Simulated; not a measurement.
# The cost of calculations on HBrCl

HBrCl has 3 atoms, and is taken here as neutral and with spin multiplicity 2. A run at the CCSDT(Q)/cc-pVTZ level (91 basis functions) finished in 24 s, on one NVIDIA H100 GPU and 2 threads of an AMD EPYC 7R13 (Zen 3). Every run below took under a minute.

Neighbour distances: Cl–H 1.57 Å. No bond of normal length joins Br and HCl, which come within 1.96 Å. The geometry need not be a minimum. Single points, computed with an electronic-structure code.

| Method | Basis | Energy (hartree) | Correlation energy (hartree) | Wall time | Hardware | Notes |
| --- | --- | --- | --- | --- | --- | --- |
| PBE | cc-pVTZ (91 functions) | −3034.39239 | – | 10 s | 1 thread, AMD EPYC 7R13 (Zen 3) | unrestricted |
| r²SCAN | cc-pVTZ (91 functions) | −3034.91466 | – | 29 s | 1 thread, AMD EPYC 7R13 (Zen 3) | unrestricted |
| HF | cc-pVTZ (91 functions) | −3032.50988 | – | 3.8 s | 1 thread, AMD EPYC 7R13 (Zen 3) | unrestricted |
| B3LYP | cc-pVTZ (91 functions) | −3035.00834 | – | 14 s | 1 thread, AMD EPYC 7R13 (Zen 3) | unrestricted |
| PBE0 | cc-pVTZ (91 functions) | −3034.50760 | – | 16 s | 1 thread, AMD EPYC 7R13 (Zen 3) | unrestricted |
| ωB97M-V | cc-pVTZ (91 functions) | −3034.78390 | – | 27 s | 1 thread, AMD EPYC 7R13 (Zen 3) | unrestricted |
| B2PLYP | cc-pVTZ (91 functions) | −3034.40781 | – | 8.0 s | 1 thread, AMD EPYC 7R13 (Zen 3) | 19 frozen orbitals; unrestricted |
| MP2 | cc-pVDZ (50 functions) | −3032.67762 | −0.26043 | 3.2 s | 1 thread, Intel Xeon Platinum 8488C (Sapphire Rapids) | 14 frozen orbitals; unrestricted |
| RPA@PBE | cc-pVTZ (91 functions) | −3033.09786 | −0.65459 | 17 s | 1 thread, AMD EPYC 7R13 (Zen 3) | 19 frozen orbitals; unrestricted |
| MRCISD+Q(3,3) | cc-pVTZ (91 functions) | −3032.90196 | – | 6.5 s | 1 × NVIDIA H100 + 2 threads, AMD EPYC 7R13 (Zen 3) | frozen core; restricted open-shell |
| CCSD(T) | cc-pVTZ (91 functions) | −3032.90932 | −0.39944 | 33 s | 1 thread, AMD EPYC 7R13 (Zen 3) | 19 frozen orbitals; unrestricted |
| CCSDT(Q) | cc-pVTZ (91 functions) | −3032.91107 | −0.40118 | 24 s | 1 × NVIDIA H100 + 2 threads, AMD EPYC 7R13 (Zen 3) | 19 frozen orbitals; unrestricted |

No ratio to PBE/cc-pVTZ is drawn for the higher levels, because of different hardware or settings or searches for a lower state. CCSDT(Q)/cc-pVTZ lies 1.75 millihartree below CCSD(T)/cc-pVTZ.

The CCSDT(Q)/cc-pVTZ run was launched with `dft run in.yaml --threads 2 --pin off --events-out ev --progress --plain --max-ram 16896MiB --backend cuda --devices 0, --max-vram 18GiB`.

Each time is the wall time of a single run on a host shared with other jobs, which makes it rough. Other jobs may have used the GPU too. The program was a development build of December 2026, and later builds may differ in speed. Unless noted, its times include a search for a lower state from other starts. Results belong to these settings; their convergence is not shown here.
